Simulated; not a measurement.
# What PBE and PBE0 cost for Ge5SiH14

Ge5SiH14 has 20 atoms, and is taken here with a charge of −1 and with spin multiplicity 2. A run at the PBE0-D4/def2-TZVP level (361 basis functions) took 78 s, on 4 threads of an Intel Xeon Platinum 8488C (Sapphire Rapids). Every run below took under five minutes.

Neighbour distances: Ge–Ge 2.42 Å, Ge–Si 2.38 to 2.39 Å, Ge–H 1.54 Å, Si–H 1.50 Å. Single points, run with an electronic-structure code. Settings: def2-TZVP (361 functions); unrestricted. Hardware for each run: 4 threads of an Intel Xeon Platinum 8488C (Sapphire Rapids).
- LDA: 41 s; energy −10665.87125 hartree
- PBE-D4 (no search from other starts; started from an earlier run): 29 s; energy −10681.20448 hartree
- PBE0-D4 (no search from other starts): 78 s; energy −10681.51550 hartree

No ratio to PBE-D4 is drawn for PBE0-D4, since the runs differ in settings. The highest filled level lies above zero in at least one run, where the extra charge is then held only by the finite basis.

The PBE0-D4 run was launched with `dft run in.yaml --threads 4 --pin off --events-out ev --progress --plain --max-ram 6963MiB`.

Each time is the wall time of a single run on a host shared with other jobs, which makes it rough. The times of the program are those of a development build of December 2026. Unless noted, its times include a search for a lower state from other starts. Results belong to these settings; their convergence is not shown here.
